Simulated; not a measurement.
# Th2N3 at 5 levels of theory: results, times and hardware

The system is a crystal of composition Th2N3. A run at the HSE06 level (5 atoms, 6×6×4 k mesh) finished in 24 s, on 8 threads of an Arm Neoverse V1. Every run below took under a minute.

Starting cell: 5 atoms, space group P-3m1, edges of 3.904, 3.904 and 6.127 Å, angles of 90°, 90° and 120°, 16.17 Å³ per atom. Relaxations at fixed volume, computed with an electronic-structure code. Settings: an 8×8×4 k mesh; no spin polarisation. Each run used 8 threads of an Arm Neoverse V1.

| Method | Basis | Gap (eV) | Wall time |
| --- | --- | --- | --- |
| PBEsol | PAW, 420 eV | none | 3.7 s |
| RPBE-D4 | PAW, 420 eV | none | 3.9 s |
| r²SCAN+rVV10 | PAW, 500 eV | none | 9.0 s |

No ratio to PBEsol is drawn for r²SCAN+rVV10, since the runs differ in settings.

The cell is the same as at the start above. Single points with forces, stress, populations and fields on a grid, computed with an electronic-structure code. Settings: plane waves to 420 eV with PAW; a 6×6×4 k mesh; no spin polarisation. Hardware for each run: 8 threads of an Arm Neoverse V1.

| Method | Gap (eV) | Pressure (GPa) | Largest force (eV/Å) | Wall time | Notes |
| --- | --- | --- | --- | --- | --- |
| PBE | none | 1.5 | 0.058 | 0.97 s |  |
| HSE06 | none | −1.3 | 0.198 | 24 s | also DOS |

No ratio is drawn from the two times, since the runs differ in settings.

The HSE06 run was launched with `dft run input.yaml --threads 8 --pin off --max-ram 12288MiB --backend cpu --events-out ev --progress --plain --runs-dir out`.

Times are wall-clock times, each measured once on a host shared with other jobs, which makes it rough. The program was a development build of December 2026, and later builds may differ in speed. Results belong to these settings; their convergence is not shown here.
